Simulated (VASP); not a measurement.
# The cost of calculations on Cd3

The system is a slab of composition Cd3. A run at the r²SCAN level (3 atoms, 6×6×1 k mesh) needed 6.5 min in VASP, with 1 MPI rank on an Intel Xeon Platinum 8488C (Sapphire Rapids).

Starting cell: 3 atoms, edges of 3.049, 3.049 and 18.646 Å, angles of 90°, 90° and 120°. Relaxation of the atoms, computed with VASP 6.6.1. Settings: plane waves to 450 eV with PAW (Cd); a 14×14×1 k mesh; no spin polarisation. PBE took 4.0 min with 1 MPI rank on an Intel Xeon. Result: no gap.

Another structure of this composition: 3 atoms, edges of 3.091, 3.091 and 19.047 Å, angles of 90°, 90° and 109.5°. Single point with forces, stress and fields on a grid, computed with VASP 6.6.1. Settings: plane waves to 520 eV with PAW (Cd); a 6×6×1 k mesh; no spin polarisation. r²SCAN took 6.5 min with 1 MPI rank on an Intel Xeon Platinum 8488C (Sapphire Rapids). Result: no gap, largest force 0.259 eV/Å.

The time of r²SCAN includes a first step with PBE, which took 68 s. A busy host probably lengthened the run of r²SCAN.

Each step of the r²SCAN run was launched with `mpirun -np 1 vasp_std > vasp.out`.

Each time is the wall time of a single run on a shared host, where other jobs can slow it. Results belong to these settings; their convergence is not shown here.
